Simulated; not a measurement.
# Si3H4BrF at 2 levels of theory: results, times and hardware

Si3H4BrF (SMILES F[SiH]=[Si]([SiH3])Br) has 9 atoms, and is taken here as neutral and with spin multiplicity 1. A run at the r²SCAN-D4/def2-SVP level (120 basis functions) needed 2.1 s, on 2 threads of an Intel Xeon Platinum 8375C (Ice Lake). Every run below took under ten seconds.

Neighbour distances: Si–Br 2.39 Å, Si–Si 2.25 to 2.35 Å, Si–F 1.62 Å, Si–H 1.47 Å. Single points, run with an electronic-structure code. Each run used 2 threads of an Intel Xeon Platinum 8375C (Ice Lake).
- r²SCAN-D4 (def2-SVP, 120 functions; no search from other starts): 2.1 s; energy −3544.10824 hartree, HOMO–LUMO gap 1.96 eV
- HF (STO-3G, 54 functions): 0.46 s; energy −3501.81057 hartree

No ratio is drawn from the two times, since the runs differ in settings.

The r²SCAN-D4/def2-SVP run was launched with `dft run input.yaml --threads 2 --pin off --max-ram 4350MiB --events-out events.jsonl --progress --plain --runs-dir runs`.

Each time is the wall time of a single run on a host shared with other jobs, which makes it rough. The program was a development build of December 2026, and later builds may differ in speed. Unless noted, its times include a search for a lower state from other starts. Results belong to these settings; their convergence is not shown here.
